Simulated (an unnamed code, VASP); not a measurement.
Hf4Zr4B4N4 at 2 levels of theory: results, times and hardware

The system is an interface cell of composition Hf4Zr4B4N4. A relaxation of the atoms and part of the cell at the r²SCAN level (16 atoms, 11×11×2 k mesh) needed 14 min in the unnamed code, on 2 threads of an Arm Neoverse V2.

Starting cell: 16 atoms, edges of 3.243, 3.243 and 26.388 Å, angles of 60.6°, 60.6° and 90°. Relaxation of the atoms and part of the cell, computed with the unnamed code. Further output: populations and fields on a grid. Settings: plane waves to 500 eV with PAW; an 11×11×2 k mesh; no spin polarisation. r²SCAN took 14 min on 2 threads of an Arm Neoverse V2. Result: no gap.

Another structure of this composition: 16 atoms, edges of 3.183, 3.183 and 26.807 Å, angles of 90°, 61.6° and 120°. Single point with forces and stress, computed with VASP 6.6.1. Settings: plane waves to 520 eV with PAW (B, Hf_pv, N, Zr_sv); a 12×12×2 k mesh; no spin polarisation; PBEsol. Result: no gap, largest force 0.100 eV/Å.

The r²SCAN run was launched with:
    dft run input.yaml --threads 2 --pin off --max-ram 5120MiB --backend cpu --events-out ev --progress --plain --runs-dir out

Each time is the wall time of a single run on a host shared with other jobs, which makes it rough. The unnamed code was a development build of December 2026, and later builds may differ in speed. The results hold for the settings shown, and need not be converged.
